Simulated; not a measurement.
# Timings for C3H7FSi: LDA, CCSD(T) and more

C3H7FSi (SMILES CC1C[SiH]1F) has 12 atoms, and is taken here as neutral and with spin multiplicity 1. A run at the CCSD(T)/def2-TZVPP level (264 basis functions) finished in 2.8 min, on 4 threads of an Arm Neoverse V1. Every run below took under five minutes.

Neighbour distances include: Si–F 1.60 Å, Si–C 1.82 to 1.83 Å, C–C 1.51 to 1.58 Å, Si–H 1.47 Å. Single points, computed with an electronic-structure code. Each run used 4 threads of an Arm Neoverse V1.

| Method | Basis | Energy (hartree) | Correlation energy (hartree) | HOMO–LUMO gap (eV) | Dipole (D) | Wall time | Notes |
| --- | --- | --- | --- | --- | --- | --- | --- |
| LDA | def2-TZVPP (264 functions) | −505.07266 | – | 5.16 | – | 1.3 s |  |
| revPBE-D4 | def2-TZVPP (264 functions) | −507.88310 | – | 5.34 | – | 2.0 s |  |
| B97M-V | def2-TZVPP (264 functions) | −507.88648 | – | 5.82 | – | 9.0 s |  |
| r²SCAN-D4 | def2-TZVPP (264 functions) | −507.85132 | – | 5.95 | 1.29 | 4.8 s | also forces |
| HSE06-D4 | def2-TZVPP (264 functions) | −507.61447 | – | 6.61 | – | 3.2 s |  |
| PBE0-D4 | def2-TZVPP (264 functions) | −507.63314 | – | 7.38 | – | 2.8 s |  |
| r²SCAN0-D4 | def2-TZVPP (264 functions) | −507.82536 | – | 7.81 | – | 4.9 s |  |
| B2PLYP | def2-TZVPP (264 functions) | −507.70264 | – | – | – | 5.5 s | 9 frozen orbitals |
| MP2 | def2-QZVPP (508 functions) | −507.14008 | −0.95019 | – | – | 24 s | 9 frozen orbitals |
| RPA@PBE | def2-TZVPP (264 functions) | −507.56320 | −1.44882 | – | – | 9.5 s | 9 frozen orbitals |
| CCSD(T) | def2-TZVPP (264 functions) | −507.13038 | −0.95997 | – | – | 2.8 min | 9 frozen orbitals |

With matching settings and hardware, PBE0-D4/def2-TZVPP took about 2.1 times as long as LDA/def2-TZVPP, B2PLYP/def2-TZVPP about 4.2 times and CCSD(T)/def2-TZVPP about 130 times. No ratio to LDA/def2-TZVPP is drawn for r²SCAN-D4/def2-TZVPP, MP2/def2-QZVPP or RPA@PBE/def2-TZVPP, because of different settings or possibly different loads on the hosts.

The CCSD(T)/def2-TZVPP run was launched with `dft run in.yaml --threads 4 --pin off --events-out ev --progress --plain --max-ram 10444MiB`.

Times are wall-clock times, each measured once on a host shared with other jobs, which makes it rough. The program was a development build of December 2026, and later builds may differ in speed. Unless noted, its times include a search for a lower state from other starts. Results belong to these settings; their convergence is not shown here.
